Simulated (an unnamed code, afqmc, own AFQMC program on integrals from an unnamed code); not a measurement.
# PtF4 at 7 levels of theory: results, times and hardware

PtF4 has 5 atoms, and is taken here as neutral and with spin multiplicity 3, which need not be its ground state.

Neighbour distances: Pt–F 1.84 Å. The geometry need not be a minimum. Single points, computed with the unnamed code. Settings: def2-SVP (88 functions); unrestricted; core potential. Hardware for each run: 1 thread of an AMD EPYC 7R13 (Zen 3).

| Method | Energy (hartree) | Wall time | Notes |
| --- | --- | --- | --- |
| PBE | −518.01972 | 19 s |  |
| r²SCAN | −518.22367 | 43 s |  |
| B3LYP | −518.34575 | 11 s |  |
| PBE0 | −517.91472 | 11 s |  |
| ωB97M-V | −518.09289 | 44 s |  |
| B2PLYP | −517.75990 | 84 s | 8 frozen orbitals |

No ratio to PBE is drawn for the higher levels, because of searches for a lower state.

The geometry is the same as above. Single point, computed with afqmc (an in-house AFQMC program). Settings: def2-SVP (88 functions); unrestricted; 38 correlated electrons; integrals made beforehand; AFQMC/CISD (phaseless, with the CISD trial state; statistical error 0.57 millihartree). Result: energy −516.72963 hartree.

The AFQMC/CISD run was launched with `afqmc ham --method phaseless --trial cisd --walkers 1700 --populations 20 --least-time 60 --time-step 0.005 --steps-per-block 50 --equilibration-blocks 40 --max-blocks 4000 --target-error 0.00037 --factor-cut 1e-05 --start spin_pure --seed 1500 --release-times 0.24,0.48,0.8,1.2 --release-step 0.04 --release-every 5 --taylor-order 6`.

Each time is the wall time of a single run on a host shared with other jobs, which makes it rough. The times of the unnamed code are those of a development build of December 2026. Unless noted, its times include a search for a lower state from other starts. The results hold for the settings shown, and need not be converged.
